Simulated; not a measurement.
# C5H4BrNS: results and run times by method

C5H4BrNS (SMILES C=Cc1ncsc1Br) has 12 atoms, and is taken here as neutral and with spin multiplicity 1. A run at the CCSD(T)/def2-SVP level (154 basis functions) needed 2.1 min, on 2 threads of an Arm Neoverse V1. Every run below took under five minutes.

Neighbour distances include: C–Br 1.87 Å, C–S 1.74 to 1.75 Å, C–N 1.30 to 1.38 Å, C–C 1.35 to 1.46 Å. Single points, computed with an electronic-structure code. Each one ran with 2 threads of an Arm Neoverse V1.
- MP2 (def2-TZVPP, 332 functions; 20 frozen orbitals): 33 s; energy −3217.55702 hartree, correlation energy −1.44116 hartree
- CCSD(T) (def2-SVP, 154 functions; 20 frozen orbitals): 2.1 min; energy −3216.65108 hartree, correlation energy −1.26764 hartree

No cost ratio is given, since the runs differ in settings.

Another geometry was used too. Neighbour distances include: C–Br 1.87 Å, C–S 1.73 to 1.74 Å, C–N 1.28 to 1.36 Å, C–C 1.33 to 1.45 Å. Single point, run with an electronic-structure code. Settings: def2-SVP (154 functions); no search from other starts. r²SCAN-D4 took 6.0 s on 2 threads of an Arm Neoverse V1. Result: energy −3219.20933 hartree, HOMO–LUMO gap 3.71 eV.

The CCSD(T)/def2-SVP run was launched with `dft run input.yaml --threads 2 --pin off --max-ram 5220MiB --events-out events.jsonl --progress --plain --runs-dir runs`.

Each time is the wall time of a single run on a host shared with other jobs, which makes it rough. The times of the program are those of a development build of December 2026. Unless noted, its times include a search for a lower state from other starts. The results hold for the settings shown, and need not be converged.
